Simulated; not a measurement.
# Timings for Ti2F2: PBE, RPA@PBE and more

Ti2F2 has 4 atoms, and is taken here as neutral and with spin multiplicity 3, which need not be its ground state. A run at the RPA@PBE/def2-TZVP level (152 basis functions) needed 6.0 s, on 4 threads of an Arm Neoverse V1, building on an earlier run. Every run below took under five minutes.

Neighbour distances: Ti–Ti 2.04 Å, Ti–F 1.95 to 2.03 Å. Single points, run with an electronic-structure code. Settings: unrestricted; no search from other starts. Each one ran with 4 threads of an Arm Neoverse V1.

| Method | Basis | Energy (hartree) | Correlation energy (hartree) | Wall time | Notes |
| --- | --- | --- | --- | --- | --- |
| PBE-D4 | def2-TZVP (152 functions) | −1898.12592 | – | 3.8 s | started from an earlier run |
| revPBE-D4 | def2-TZVP (152 functions) | −1898.48795 | – | 4.5 s | started from an earlier run |
| B97M-V | def2-TZVP (152 functions) | −1898.22538 | – | 21 s | started from an earlier run |
| r²SCAN-D4 | def2-TZVP (152 functions) | −1898.59193 | – | 11 s | started from an earlier run |
| HF | STO-3G (46 functions) | −1875.49120 | – | 0.85 s |  |
| CAM-B3LYP-D4 | def2-TZVP (152 functions) | −1898.71951 | – | 16 s | started from an earlier run |
| PBE0-D4 | def2-TZVP (152 functions) | −1898.11587 | – | 13 s | started from an earlier run |
| ωB97M-V | def2-TZVP (152 functions) | −1898.53045 | – | 64 s | started from an earlier run |
| MP2 | def2-TZVP (152 functions) | −1896.89887 | −1.06854 | 9.5 s | 12 frozen orbitals; started from an earlier run |
| RPA@PBE | def2-TZVP (152 functions) | −1897.49838 | −1.92842 | 6.0 s | 12 frozen orbitals; started from an earlier run |

No ratio to PBE-D4/def2-TZVP is drawn for the higher levels, because of a start from an earlier run. ⟨S²⟩ of the unrestricted determinant reaches 3.79, against 2.00 for a pure spin state.

The RPA@PBE/def2-TZVP run was launched with `dft run in.yaml --threads 4 --pin off --events-out ev --progress --plain --max-ram 3916MiB`.

Times are wall-clock times, each measured once on a shared host, where other jobs can slow it. The program was a development build of December 2026, and later builds may differ in speed. Results belong to these settings; their convergence is not shown here.
